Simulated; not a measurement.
# The cost of calculations on C2H5ClSSi

C2H5ClSSi (SMILES C[Si]1(Cl)CS1) has 10 atoms, and is taken here as neutral and with spin multiplicity 1. A run at the CCSD(T)/def2-TZVPP level (258 basis functions) took 2.6 min, on 4 threads of an Arm Neoverse V1. Every run below took under five minutes.

Neighbour distances include: Si–Cl 2.05 Å, Si–S 2.07 Å, C–S 1.88 Å, Si–C 1.83 to 1.85 Å. Single points, run with an electronic-structure code. Hardware for each run: 4 threads of an Arm Neoverse V1.

| Method | Basis | Energy (hartree) | Correlation energy (hartree) | HOMO–LUMO gap (eV) | Dipole (D) | Wall time | Notes |
| --- | --- | --- | --- | --- | --- | --- | --- |
| PBE-D4 | def2-TZVPP (258 functions) | −1226.64191 | – | 4.88 | 2.24 | 2.9 s | also forces |
| r²SCAN-D4 | def2-TZVPP (258 functions) | −1227.12241 | – | 5.43 | 2.35 | 6.0 s | also forces |
| PBE0-D4 | def2-TZVPP (258 functions) | −1226.75126 | – | 7.06 | – | 4.1 s |  |
| ωB97M-V | def2-TZVPP (258 functions) | −1227.14447 | – | 11.14 | 2.32 | 14 s | also forces |
| ωB97X-V | def2-TZVPP (258 functions) | −1227.05213 | – | 11.57 | – | 9.5 s |  |
| B2PLYP | def2-TZVPP (258 functions) | −1226.79493 | – | – | – | 7.0 s | 17 frozen orbitals |
| MP2 | def2-QZVPP (474 functions) | −1225.67167 | −0.88906 | – | – | 24 s | 17 frozen orbitals |
| CCSD(T) | def2-TZVPP (258 functions) | −1225.66372 | −0.91744 | – | – | 2.6 min | 17 frozen orbitals |

With matching settings and hardware, r²SCAN-D4/def2-TZVPP took about 2.1 times as long as PBE-D4/def2-TZVPP, and ωB97M-V/def2-TZVPP about 4.6 times. No ratio to PBE-D4/def2-TZVPP is drawn for the other higher levels, since the runs differ in settings.

The CCSD(T)/def2-TZVPP run was launched with `dft run in.yaml --threads 4 --pin off --events-out ev --progress --plain --max-ram 10444MiB`.

Times are wall-clock times, each measured once on a host shared with other jobs, which makes it rough. The program was a development build of December 2026, and later builds may differ in speed. Unless noted, its times include a search for a lower state from other starts. Results belong to these settings; their convergence is not shown here.
